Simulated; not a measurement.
# The cost of calculations on SiC

The system is a periodic cell of composition SiC. A run at the r²SCAN level (64 atoms, 1×1×1 k mesh) finished in 7.4 s, on one NVIDIA GB300 GPU and 8 threads of an Arm Neoverse V2. Every run below took under ten seconds.

Cell: 64 atoms, space group P1, edges of 9.071, 9.071 and 8.714 Å, angles of 90°, 11.20 Å³ per atom. Single points with forces, populations and analysis of states, run with an electronic-structure code. Settings: a 1×1×1 k mesh; no spin polarisation. Each run used one NVIDIA GB300 GPU and 8 threads of an Arm Neoverse V2.
- PBE (plane waves to 420 eV with PAW): 5.0 s; gap 0.35 eV, largest force 13.774 eV/Å
- r²SCAN (plane waves to 500 eV with PAW): 7.4 s; gap 0.60 eV, largest force 14.014 eV/Å

No ratio is drawn from the two times, since the runs differ in settings. The forces show that the atoms are well away from equilibrium.

The r²SCAN run was launched with `dft run in.yaml --threads 8 --pin off --max-ram 118750MiB --runs-dir r --events-out ev --progress --plain --backend cuda --devices 0,`.

Times are wall-clock times, each measured once on a host shared with other jobs, which makes it rough. Other jobs may have used the GPU too. The program was a development build of December 2026, and later builds may differ in speed. Gaps are read on the k mesh, which can miss the band edges. The 1×1×1 mesh is coarse, and a denser one would cost more. The results hold for the settings shown, and need not be converged.
